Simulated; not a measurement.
# CrFe2O3 at 2 levels of theory: results, times and hardware

The system is a crystal of composition CrFe2O3. A run at the r²SCAN level (6 atoms, 8×8×8 k mesh) took 57 s, on 1 thread of an Intel Xeon 6975P-C (Granite Rapids).

Cell: 6 atoms, space group P4/mmm, edges of 3.860, 3.860 and 3.955 Å, angles of 90°, 9.82 Å³ per atom. Single points with forces, stress and populations, run with an electronic-structure code. Settings: an 8×8×8 k mesh; spin-polarised. Hardware for each run: 1 thread of an Intel Xeon 6975P-C (Granite Rapids).

| Method | Basis | Gap (eV) | Pressure (GPa) | Net moment (μB) | Wall time | Notes |
| --- | --- | --- | --- | --- | --- | --- |
| PBE | PAW, 420 eV | none | 0.0 | 3.02 | 62 s | started from an earlier run; also bands on a path, DOS and Bader charges |
| r²SCAN | PAW, 500 eV | none | 4.2 | 3.53 | 57 s |  |

No ratio is drawn from the two times, since the runs differ in settings.

The r²SCAN run was launched with `dft run input.yaml --threads 1 --pin off --max-ram 2560MiB --backend cpu --events-out ev --progress --plain --runs-dir out`.

Times are wall-clock times, each measured once on a shared host, where other jobs can slow it. The program was a development build of December 2026, and later builds may differ in speed. With spin, its times can include a search for a lower state. Some runs may not have reached the lowest state. Results belong to these settings; their convergence is not shown here.
